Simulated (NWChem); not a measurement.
# CH3BF3: results and run times by method

CH3BF3 (SMILES [BH3-]C(F)(F)F) has 8 atoms, and is taken here with a charge of −1 and with spin multiplicity 1. A run at the B3LYP/6-31G* level (81 basis functions) needed 20 s in NWChem, on 1 thread of an AMD EPYC 9R45 (Zen 5). Every run below took under a minute.

Neighbour distances: C–F 1.38 Å, B–C 1.64 Å, B–H 1.21 Å. Single points with forces, computed with NWChem 7.3.0. Each one ran with 1 thread of an AMD EPYC 9R45 (Zen 5).

| Method | Basis | Energy (hartree) | HOMO–LUMO gap (eV) | Wall time | Notes |
| --- | --- | --- | --- | --- | --- |
| HF | 3-21G (51 functions) | −360.68138 | – | 2.4 s |  |
| B3LYP | 6-31G* (81 functions) | −364.32659 | 11.84 | 20 s | Cartesian functions |

No cost ratio is given, since the runs differ in settings.

The B3LYP/6-31G* run was launched with `nwchem ch3bf3.nw > ch3bf3.out`.

Times are wall-clock times, each measured once on a shared host, where other jobs can slow it. Results belong to these settings; their convergence is not shown here.
